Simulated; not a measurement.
Cu3AsS4 at 2 levels of theory: results, times and hardware

The system is a crystal of composition Cu3AsS4. A run at the r²SCAN level (8 atoms, 6×6×6 k mesh) needed 1.7 min, on 2 threads of an Arm Neoverse N1. Every run below took under five minutes.

Cell: 8 atoms, space group P-43m, edges of 5.259 Å, angles of 90°, 18.18 Å³ per atom. Single points with forces and stress, computed with an electronic-structure code.

Method  Basis        k mesh  Gap (eV)  Pressure (GPa)  Largest force (eV/Å)  Wall time  Hardware                    Notes
PBE     PAW, 420 eV  4×4×4   none      2.8             0.229                 33 s       1 thread, Arm Neoverse V1   spin-polarised; also populations
r²SCAN  PAW, 500 eV  6×6×6   none      0.1             0.017                 1.7 min    2 threads, Arm Neoverse N1  no spin polarisation; also Bader charges and fields on a grid

No ratio is drawn from the two times, since the runs differ in hardware and settings.

The r²SCAN run was launched with:
    dft run input.yaml --threads 2 --pin off --max-ram 4096MiB --backend cpu --events-out ev --progress --plain --runs-dir out

Each time is the wall time of a single run on a host shared with other jobs, which makes it rough. The program was a development build of December 2026, and later builds may differ in speed. Some runs may not have reached the lowest state. The results hold for the settings shown, and need not be converged.
